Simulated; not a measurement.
# What SVWN5 and ωB97X-V cost for C3H3NO

C3H3NO has 8 atoms, and is taken here with a charge of +1 and with spin multiplicity 2. A run at the ωB97X-V/6-31G level (51 basis functions) finished in 5.5 s, on 2 threads of an Arm Neoverse V2. Every run below took under ten seconds.

Neighbour distances include: C–O 1.38 to 1.41 Å, C–N 1.24 Å, C–C 1.31 to 1.40 Å, N–H 1.02 Å. Single point with forces, run with an electronic-structure code. Settings: 6-31G (51 functions); unrestricted; no search from other starts. ωB97X-V took 5.5 s on 2 threads of an Arm Neoverse V2. Result: energy −245.43032 hartree.

Another geometry was used too. Neighbour distances: C–O 1.72 to 1.76 Å, C–N 1.55 Å, C–C 1.64 to 1.75 Å, N–H 1.27 Å. No bond of normal length joins C3HNO, H and H, which come within 1.35 Å. The geometry need not be a minimum. Single point with forces, run with an electronic-structure code. Settings: 6-31++G** (108 functions); unrestricted. SVWN5 took 3.4 s on 2 threads of an Arm Neoverse V2. Result: energy −243.29046 hartree.

The ωB97X-V/6-31G run was launched with `dft run in.yaml --threads 2 --pin off --events-out ev --progress --plain --max-ram 4352MiB`.

Times are wall-clock times, each measured once on a host shared with other jobs, which makes it rough. The times of the program are those of a development build of December 2026. Unless noted, its times include a search for a lower state from other starts. The results hold for the settings shown, and need not be converged.
